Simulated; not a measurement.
What r²SCAN and CCSD(T) cost for C5H7ClO3

C5H7ClO3 (SMILES CCOC(Cl)=CC(=O)O) has 16 atoms, and is taken here as neutral and with spin multiplicity 1. A run at the CCSD(T)/def2-SVP level (165 basis functions) took 83 s, on 4 threads of an Arm Neoverse V2. Every run below took under five minutes.

Neighbour distances include: C–Cl 1.72 Å, C–O 1.21 to 1.44 Å, C–C 1.36 to 1.51 Å, O–H 0.97 Å. Single points, run with an electronic-structure code. Each run used 4 threads of an Arm Neoverse V2.

Method   Basis                       Energy (hartree)  Correlation energy (hartree)  Wall time  Notes
MP2      def2-TZVPP (388 functions)  −879.37918        −1.70517                      13 s       13 frozen orbitals
CCSD(T)  def2-SVP (165 functions)    −878.48285        −1.45762                      83 s       13 frozen orbitals

No ratio is drawn from the two times, since the runs differ in settings.

Another geometry was used too. Neighbour distances include: C–Cl 1.72 Å, C–O 1.21 to 1.43 Å, C–C 1.35 to 1.52 Å, O–H 0.97 Å. Single point, computed with an electronic-structure code. Settings: def2-SVP (165 functions); no search from other starts. r²SCAN-D4 took 2.3 s on 4 threads of an Arm Neoverse V2. Result: energy −879.90159 hartree.

The CCSD(T)/def2-SVP run was launched with:
    dft run input.yaml --threads 4 --pin off --max-ram 7830MiB --events-out events.jsonl --progress --plain --runs-dir runs

Times are wall-clock times, each measured once on a shared host, where other jobs can slow it. The program was a development build of December 2026, and later builds may differ in speed. Unless noted, its times include a search for a lower state from other starts. The results hold for the settings shown, and need not be converged.
